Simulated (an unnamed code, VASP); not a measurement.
# The cost of calculations on W16PS31

The system is a slab of composition W16PS31. A run at the HSE06 level (48 atoms, 1×1×1 k mesh) finished in 83 s in the unnamed code, on one NVIDIA GB300 GPU and 8 threads of an Arm Neoverse V2.

Cell: 48 atoms, edges of 12.581, 12.581 and 18.000 Å, angles of 90°, 90° and 120°. Single point with forces, populations and analysis of states, run with the unnamed code. Settings: plane waves to 420 eV with PAW; a 1×1×1 k mesh; spin-polarised. HSE06 took 83 s on one NVIDIA GB300 GPU and 8 threads of an Arm Neoverse V2. Result: largest force 0.322 eV/Å.

At one k point in this cell, the results of HSE06 may be off.

The cell is the same as above. Single point with forces, stress and populations, computed with VASP 6.6.1. Settings: plane waves to 400 eV with PAW (P, S, W_sv); a 1×1×1 k mesh; spin-polarised; PBEsol with 4 MPI ranks on an Intel Xeon Platinum 8375C (Ice Lake). Result: largest force 0.172 eV/Å.

The HSE06 run was launched with `dft run in.yaml --threads 8 --pin off --max-ram 118750MiB --runs-dir r --events-out ev --progress --plain --backend cuda --devices 0,`.

Times are wall-clock times, each measured once on a host shared with other jobs, which makes it rough. Other jobs may have used the GPU too. The times of the unnamed code are those of a development build of December 2026. With spin, its times can include a search for a lower state. The results hold for the settings shown, and need not be converged.
